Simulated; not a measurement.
# What PBE and HSE06 cost for AlSi53H

The system is a supercell of composition AlSi53H. A run at the HSE06 level (55 atoms, 1×1×1 shifted k mesh) needed 64 s, on 8 threads of an Arm Neoverse V2, building on an earlier run. Every run below took under five minutes.

Cell: 55 atoms, edges of 11.603 Å, angles of 60°, 20.08 Å³ per atom. Single points with forces, computed with an electronic-structure code. Settings: no spin polarisation. Each run used 8 threads of an Arm Neoverse V2.

| Method | Basis | k mesh | Gap (eV) | Largest force (eV/Å) | Wall time | Notes |
| --- | --- | --- | --- | --- | --- | --- |
| PBE | PAW (an earlier set), 420 eV | 2×2×2 shifted | 0.86 | 0.022 | 13 s | started from an earlier run; also populations and analysis of states |
| r²SCAN | PAW (an earlier set), 500 eV | 2×2×2 shifted | 1.06 | 0.157 | 32 s |  |
| HSE06 | PAW (an earlier set), 420 eV | 1×1×1 shifted | – | 0.280 | 64 s | started from an earlier run; also populations and analysis of states |

No ratio to PBE is drawn for r²SCAN or HSE06, since the runs differ in settings. At one k point in this cell, the results of HSE06 may be off.

The HSE06 run was launched with `dft run input.yaml --threads 8 --pin off --max-ram 18841MiB --backend cpu --events-out ev --progress --plain --runs-dir out`.

Each time is the wall time of a single run on a host shared with other jobs, which makes it rough. The times of the program are those of a development build of December 2026. Gaps lie between the cell's highest filled and lowest empty level on the k mesh. Results belong to these settings; their convergence is not shown here.
